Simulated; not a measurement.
# How long does CCSD(T) take for CH4BS?

CH4BS (SMILES B[CH]S) has 7 atoms, and is taken here as neutral and with spin multiplicity 2. A run at the CCSD(T)/def2-TZVPP level (160 basis functions) took 77 s, on 2 threads of an Arm Neoverse V1. Every run below took under five minutes.

Neighbour distances include: C–S 1.70 Å, B–C 1.51 Å, S–H 1.35 Å, C–H 1.08 Å. The geometry need not be a minimum. Single points, run with an electronic-structure code. Settings: def2-TZVPP (160 functions); unrestricted. Each one ran with 2 threads of an Arm Neoverse V1.
- PBE-D4: 2.5 s; energy −463.26326 hartree
- r²SCAN-D4: 6.0 s; energy −463.46306 hartree
- B3LYP-D4: 3.5 s; energy −463.56820 hartree
- PBE0-D4: 3.3 s; energy −463.30821 hartree
- ωB97M-V: 12 s; energy −463.46676 hartree
- CCSD(T) (7 frozen orbitals): 77 s; energy −462.89406 hartree, correlation energy −0.49142 hartree

No ratio to PBE-D4 is drawn for the higher levels, because of different settings or searches for a lower state.

The CCSD(T) run was launched with `dft run in.yaml --threads 2 --pin off --events-out ev --progress --plain --max-ram 4352MiB`.

Times are wall-clock times, each measured once on a host shared with other jobs, which makes it rough. The times of the program are those of a development build of December 2026. Unless noted, its times include a search for a lower state from other starts. The results hold for the settings shown, and need not be converged.
